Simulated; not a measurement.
# How long does CCSD(T) take for SnSe4?

SnSe4 has 5 atoms, and is taken here as neutral and with spin multiplicity 1. A run at the CCSD(T)/def2-SVP level (154 basis functions) needed 80 s, on 4 threads of an Arm Neoverse V2, building on an earlier run. Every run below took under five minutes.

Neighbour distances: Sn–Se 2.80 to 2.81 Å, Se–Se 2.31 Å. Single points, computed with an electronic-structure code. Settings: no search from other starts. Hardware for each run: 4 threads of an Arm Neoverse V2.

| Method | Basis | Energy (hartree) | Correlation energy (hartree) | HOMO–LUMO gap (eV) | Dipole (D) | Wall time | Notes |
| --- | --- | --- | --- | --- | --- | --- | --- |
| PBE-D4 | def2-TZVP (242 functions) | −9819.24829 | – | 1.13 | 2.48 | 6.0 s | core potential; started from an earlier run; also forces |
| r²SCAN-D4 | def2-TZVP (242 functions) | −9820.69580 | – | 1.25 | – | 11 s | core potential; started from an earlier run |
| HF | STO-3G (99 functions) | −15457.57843 | – | 7.16 | – | 1.7 s |  |
| LC-ωPBE | def2-TZVP (242 functions) | −9819.29890 | – | 6.40 | – | 7.5 s | core potential; started from an earlier run |
| PBE0-D4 | def2-TZVP (242 functions) | −9819.53266 | – | 2.55 | – | 17 s | core potential; started from an earlier run |
| ωB97X-V | def2-TZVP (242 functions) | −9819.70634 | – | 6.16 | – | 24 s | core potential; started from an earlier run |
| PBE-QIDH | def2-TZVP (242 functions) | −9818.04698 | – | – | – | 17 s | 40 frozen orbitals; core potential; started from an earlier run |
| MP2 | def2-TZVP (242 functions) | −9814.22998 | −1.43773 | – | – | 13 s | 40 frozen orbitals; core potential; started from an earlier run |
| CCSD(T) | def2-SVP (154 functions) | −9812.68949 | −1.10053 | – | – | 80 s | 40 frozen orbitals; core potential; started from an earlier run |

No ratio to PBE-D4/def2-TZVP is drawn for the higher levels, since the runs differ in settings.

The CCSD(T)/def2-SVP run was launched with `dft run in.yaml --threads 4 --pin off --events-out ev --progress --plain --max-ram 4787MiB`.

Each time is the wall time of a single run on a host shared with other jobs, which makes it rough. The times of the program are those of a development build of December 2026. The results hold for the settings shown, and need not be converged.
